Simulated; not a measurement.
# C5H5NOSi: results and run times by method

C5H5NOSi (SMILES N#C[Si]1(O)C=CC=C1) has 13 atoms, and is taken here as neutral and with spin multiplicity 1. A run at the CCSD(T)/def2-SVP level (141 basis functions) took 17 s, on 2 threads of an Intel Xeon 6975P-C (Granite Rapids). Every run below took under a minute.

Neighbour distances include: Si–O 1.65 Å, Si–C 1.86 to 1.87 Å, C–N 1.16 Å, C–C 1.35 to 1.49 Å. Single points, computed with an electronic-structure code. Each one ran with 2 threads of an Intel Xeon 6975P-C (Granite Rapids).

| Method | Basis | Energy (hartree) | Correlation energy (hartree) | Wall time | Notes |
| --- | --- | --- | --- | --- | --- |
| MP2 | def2-TZVPP (329 functions) | −611.96941 | −1.30563 | 17 s | 12 frozen orbitals |
| CCSD(T) | def2-SVP (141 functions) | −611.32946 | −1.15139 | 17 s | 12 frozen orbitals |

No ratio is drawn from the two times, since the runs differ in settings.

Another geometry was used too. Neighbour distances include: Si–O 1.62 Å, Si–C 1.87 to 1.89 Å, C–N 1.14 Å, C–C 1.34 to 1.46 Å. Single point, computed with an electronic-structure code. Settings: def2-SVP (141 functions); no search from other starts. r²SCAN-D4 took 1.6 s on 2 threads of an Intel Xeon 6975P-C (Granite Rapids). Result: energy −612.46618 hartree, HOMO–LUMO gap 3.30 eV.

The CCSD(T)/def2-SVP run was launched with `dft run input.yaml --threads 2 --pin off --max-ram 5220MiB --events-out events.jsonl --progress --plain --runs-dir runs`.

Each time is the wall time of a single run on a shared host, where other jobs can slow it. The program was a development build of December 2026, and later builds may differ in speed. Unless noted, its times include a search for a lower state from other starts. Results belong to these settings; their convergence is not shown here.
